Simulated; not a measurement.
How long does r²SCAN take for CH4BeSn?

CH4BeSn (SMILES [BeH-]1[CH2][SnH+]1) has 7 atoms, and is taken here as neutral and with spin multiplicity 3, which need not be its ground state. A run at the r²SCAN-D4/def2-SVP level (69 basis functions) finished in 6.3 s, on 1 thread of an AMD EPYC (Zen 3). Every run below took under ten seconds.

Neighbour distances include: Sn–C 2.36 Å, Be–Sn 2.50 Å, Be–C 1.76 Å, Sn–H 1.80 Å. Single points, run with an electronic-structure code. Settings: unrestricted. Hardware for each run: 1 thread of an AMD EPYC (Zen 3).

Method     Basis                    Energy (hartree)  Wall time  Notes
r²SCAN-D4  def2-SVP (69 functions)  −269.45187        6.3 s      no search from other starts; core potential
HF         STO-3G (41 functions)    −6017.36772       3.6 s

No cost ratio is given, since the runs differ in settings.

The r²SCAN-D4/def2-SVP run was launched with:
    dft run input.yaml --threads 1 --pin off --max-ram 2610MiB --events-out events.jsonl --progress --plain --runs-dir runs

Each time is the wall time of a single run on a host shared with other jobs, which makes it rough. The program was a development build of December 2026, and later builds may differ in speed. Unless noted, its times include a search for a lower state from other starts. Results belong to these settings; their convergence is not shown here.
